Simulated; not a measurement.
CH3AlBrGa: results and run times by method

CH3AlBrGa (SMILES [AlH][CH2][Ga][Br]) has 7 atoms, and is taken here as neutral and with spin multiplicity 3, which need not be its ground state. A run at the r²SCAN-D4/def2-SVP level (111 basis functions) took 3.6 s, on 2 threads of an Intel Xeon at 2.7 GHz. Every run below took under a minute.

Neighbour distances include: Ga–Br 2.41 Å, Ga–C 2.30 Å, Al–C 1.99 Å, Al–H 1.61 Å. Single points, computed with an electronic-structure code. Settings: unrestricted. Each run used 2 threads of an Intel Xeon at 2.7 GHz.

Method     Basis                     Energy (hartree)  Wall time  Notes
r²SCAN-D4  def2-SVP (111 functions)  −4780.59058       3.6 s      no search from other starts
HF         STO-3G (53 functions)     −4723.78348       14 s

No cost ratio is given, since the runs differ in settings. ⟨S²⟩ of the unrestricted determinant reaches 2.38, against 2.00 for a pure spin state.

The r²SCAN-D4/def2-SVP run was launched with:
    dft run input.yaml --threads 2 --pin off --max-ram 4350MiB --events-out events.jsonl --progress --plain --runs-dir runs

Each time is the wall time of a single run on a shared host, where other jobs can slow it. The program was a development build of December 2026, and later builds may differ in speed. Unless noted, its times include a search for a lower state from other starts. Results belong to these settings; their convergence is not shown here.
